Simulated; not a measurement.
# The cost of calculations on Al2NH7O

Al2NH7O has 11 atoms, and is taken here as neutral and with spin multiplicity 1. A geometry optimisation at the CAM-B3LYP-D4/def2-SVP level (99 basis functions) finished in 22 s, on 4 threads of an Arm Neoverse V2. Every run below took under a minute.

Neighbour distances at the start include: Al–O 1.71 Å, Al–N 1.87 Å, Al–H 1.57 to 1.58 Å, O–H 0.99 Å. No bond of normal length joins AlNH4 and AlH3O, which come within 2.26 Å. Geometry optimisation, run with an electronic-structure code. Settings: def2-SVP (99 functions). CAM-B3LYP-D4 took 22 s on 4 threads of an Arm Neoverse V2. Result: energy −618.83450 hartree, dipole 3.13 D.

Neighbour distances at the start include: Al–O 1.71 Å, Al–N 1.87 Å, Al–H 1.58 to 1.59 Å, O–H 0.98 Å. No bond of normal length joins AlNH4 and AlH3O, which come within 2.26 Å. Geometry optimisation, run with an electronic-structure code. Settings: 6-31G* (82 functions). HF took 51 s on 1 thread of an Arm Neoverse V1. Result: energy −617.29783 hartree, dipole 2.42 D.

The CAM-B3LYP-D4/def2-SVP run was launched with `dft run input.yaml --threads 4 --pin off --max-ram 5120MiB --backend cpu --events-out ev --progress --plain --runs-dir out`.

Times are wall-clock times, each measured once on a host shared with other jobs, which makes it rough. The times of the program are those of a development build of December 2026. Unless noted, its times include a search for a lower state from other starts. The results hold for the settings shown, and need not be converged.
